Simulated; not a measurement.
# PdZn3 at 2 levels of theory: results, times and hardware

The system is a crystal of composition PdZn3. A relaxation of cell and atoms at the r²SCAN level (4 atoms, 16×16×16 k mesh) took 2.1 min, on 1 thread of an AMD EPYC 9R45 (Zen 5). Every run below took under five minutes.

Starting cell: 4 atoms, space group I4/mmm, edges of 4.820 Å, angles of 134.7°, 134.7° and 66°, 13.92 Å³ per atom. Relaxations of cell and atoms, computed with an electronic-structure code. Settings: a 16×16×16 k mesh; no spin polarisation.

| Method | Basis | Relaxed volume (Å³/atom) | Gap (eV) | Wall time | Hardware | Notes |
| --- | --- | --- | --- | --- | --- | --- |
| PBE | PAW, 420 eV | 14.45 | none | 94 s | 1 thread, Intel Xeon 6975P-C (Granite Rapids) |  |
| r²SCAN | PAW, 500 eV | 13.87 | none | 2.1 min | 1 thread, AMD EPYC 9R45 (Zen 5) | also fields on a grid |

No cost ratio is given, since the runs differ in hardware and settings.

The r²SCAN run was launched with `dft run input.yaml --threads 1 --pin off --max-ram 2560MiB --backend cpu --events-out ev --progress --plain --runs-dir out`.

Times are wall-clock times, each measured once on a shared host, where other jobs can slow it. The program was a development build of December 2026, and later builds may differ in speed. Results belong to these settings; their convergence is not shown here.
